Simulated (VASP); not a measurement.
# How long does r²SCAN take for KCaZn4?

The system is a crystal of composition KCaZn4. A run at the r²SCAN level (6 atoms, 6×6×8 k mesh) needed 16 min in VASP, with 1 MPI rank on an Intel Xeon.

Cell: 6 atoms, space group Cmmm, edges of 6.322, 6.322 and 4.436 Å, angles of 90°, 90° and 127.5°, 23.44 Å³ per atom. Single points with forces and stress, run with VASP 6.6.1. Settings: a 6×6×8 k mesh; no spin polarisation.

| Method | Basis | Gap (eV) | Pressure (GPa) | Largest force (eV/Å) | Wall time | Hardware | Notes |
| --- | --- | --- | --- | --- | --- | --- | --- |
| PBE | PAW (Ca_sv, K_sv, Zn), 500 eV | none | 0.2 | 0.002 | 4.3 min | 1 MPI rank, AMD EPYC (Zen 5) |  |
| r²SCAN | PAW (Ca_sv, K_sv, Zn), 550 eV | none | −1.5 | 0.087 | 16 min | 1 MPI rank, Intel Xeon | also fields on a grid |

No cost ratio is given, since the runs differ in hardware and settings. The time of r²SCAN includes a first step with PBE, which took 5.4 min.

Each step of the r²SCAN run was launched with `mpirun -np 1 vasp_std > vasp.out`.

Each time is the wall time of a single run on a shared host, where other jobs can slow it. The results hold for the settings shown, and need not be converged.
